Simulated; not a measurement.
Ga15GeN16: results and run times by method

The system is a supercell of composition Ga15GeN16 with a charge of −1 per cell. A run at the HSE06 level (32 atoms, 1×1×1 shifted k mesh) finished in 38 s, on 8 threads of an Arm Neoverse V2, building on an earlier run. Every run below took under a minute.

Cell: 32 atoms, edges of 6.437, 6.437 and 10.487 Å, angles of 90°, 90° and 120°, 11.76 Å³ per atom. Single points with forces, computed with an electronic-structure code. Settings: a 1×1×1 shifted k mesh; no spin polarisation. Each run used 8 threads of an Arm Neoverse V2.

Method  Basis                         Gap (eV)  Largest force (eV/Å)  Wall time  Notes
PBE     PAW (an earlier set), 550 eV  1.74      0.016                 5.4 s
r²SCAN  PAW (an earlier set), 500 eV  2.05      0.378                 5.9 s
HSE06   PAW (an earlier set), 420 eV  2.79      0.459                 38 s       started from an earlier run; also populations and analysis of states

No ratio to PBE is drawn for r²SCAN or HSE06, since the runs differ in settings. At one k point in this cell, the results of HSE06 may be off.

The HSE06 run was launched with:
    dft run input.yaml --threads 8 --pin off --max-ram 19783MiB --backend cpu --events-out ev --progress --plain --runs-dir out

Times are wall-clock times, each measured once on a shared host, where other jobs can slow it. The program was a development build of December 2026, and later builds may differ in speed. Gaps lie between the cell's highest filled and lowest empty level on the k mesh. The 1×1×1 mesh is coarse, and a denser one would cost more. Results belong to these settings; their convergence is not shown here.
